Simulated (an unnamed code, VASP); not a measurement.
# SiSe2 at 9 levels of theory: results, times and hardware

The system is a crystal of composition SiSe2. A run at the G₀W₀@PBE level (3 atoms, 6×6×6 k mesh) needed 2.4 min in the unnamed code, on one NVIDIA H100 GPU and 2 threads of an AMD EPYC 7R13 (Zen 3).

Cell: 3 atoms, space group R-3m, edges of 6.587 Å, angles of 30.7°, 21.99 Å³ per atom. Single points, run with the unnamed code. Settings: no spin polarisation.

| Method | Basis | k mesh | Gap (eV) | Pressure (GPa) | Largest force (eV/Å) | Wall time | Hardware | Notes |
| --- | --- | --- | --- | --- | --- | --- | --- | --- |
| PBE | PAW, 420 eV | 8×8×8 | 0.19 | 2.4 | 0.172 | 8.0 s | 2 threads, Intel Xeon at 2.5 GHz (Skylake/Cascade Lake) | also forces, stress and bands on a path |
| r²SCAN | PAW, 500 eV | 6×6×6 | 0.49 | 0.8 | 0.068 | 1.8 s | 4 threads, Arm Neoverse V2 | also forces and stress |
| HSE06 | PAW, 420 eV | 6×6×6 | 0.83 | −0.4 | 0.285 | 9.9 min | 2 threads, Intel Xeon at 2.5 GHz (Skylake/Cascade Lake) | also forces, stress and bands on a path |
| PBE0 | PAW, 420 eV | 6×6×6 | 1.49 | −0.6 | 0.300 | 10 min | 2 threads, Intel Xeon at 2.5 GHz (Skylake/Cascade Lake) | also forces, stress and bands on a path |
| G₀W₀@HSE06 | PAW, 420 eV | 6×6×6 | 1.26 | – | – | 1.8 min | 1 × NVIDIA H100 + 2 threads, AMD EPYC 7R13 (Zen 3) | 361 empty bands; screening to 180 eV; contour deformation |
| G₀W₀@PBE | PAW, 420 eV | 6×6×6 | 1.00 | – | – | 2.4 min | 1 × NVIDIA H100 + 2 threads, AMD EPYC 7R13 (Zen 3) | 701 empty bands; screening to 260 eV; contour deformation |
| G₀W₀@PBE0 | PAW, 420 eV | 6×6×6 | 1.42 | – | – | 1.9 min | 1 × NVIDIA H100 + 2 threads, AMD EPYC 7R13 (Zen 3) | 361 empty bands; screening to 180 eV; contour deformation |

No ratio to PBE is drawn for the higher levels, since the runs differ in hardware or settings. The 1.26 eV of G₀W₀@HSE06 is a quasiparticle gap; its starting point has 0.83 eV.

The cell is the same as above. Single points with forces and stress, run with VASP 6.6.1. Settings: plane waves to 520 eV with PAW (Se, Si); no spin polarisation. Each run used 1 MPI rank on an Intel Xeon 6975P-C (Granite Rapids).

| Method | k mesh | Gap (eV) | Pressure (GPa) | Largest force (eV/Å) |
| --- | --- | --- | --- | --- |
| PBE | 6×6×6 | 0.19 | 2.6 | 0.167 |
| r²SCAN | 6×6×6 | 0.49 | 0.9 | 0.060 |
| HSE06 | 4×4×4 | 1.02 | −0.2 | 0.428 |

The gap is 0.30 eV wider with r²SCAN than with PBE.

Starting cell: 3 atoms, space group R-3m, edges of 6.454 Å, angles of 31.2°, 21.35 Å³ per atom. Relaxations of cell and atoms, computed with the unnamed code. Settings: an 8×8×8 k mesh; no spin polarisation. Each one ran with 2 threads of an Intel Xeon at 2.5 GHz (Skylake/Cascade Lake).

| Method | Basis | Relaxed volume (Å³/atom) | Gap (eV) | Wall time |
| --- | --- | --- | --- | --- |
| PBE-D4 | PAW, 420 eV | 21.40 | 0.06 | 26 s |
| r²SCAN+rVV10 | PAW, 500 eV | 21.99 | 0.46 | 2.3 min |

No cost ratio is given, since the runs differ in settings.

The r²SCAN+rVV10 run was launched with `dft run input.yaml --threads 2 --pin off --max-ram 2211MiB --backend cpu --events-out ev --progress --plain --runs-dir out`.

Each time is the wall time of a single run on a shared host, where other jobs can slow it. Other jobs may have used the GPU too. The unnamed code was a development build of December 2026, and later builds may differ in speed. Gaps are read on the k mesh, which can miss the band edges. Results belong to these settings; their convergence is not shown here.
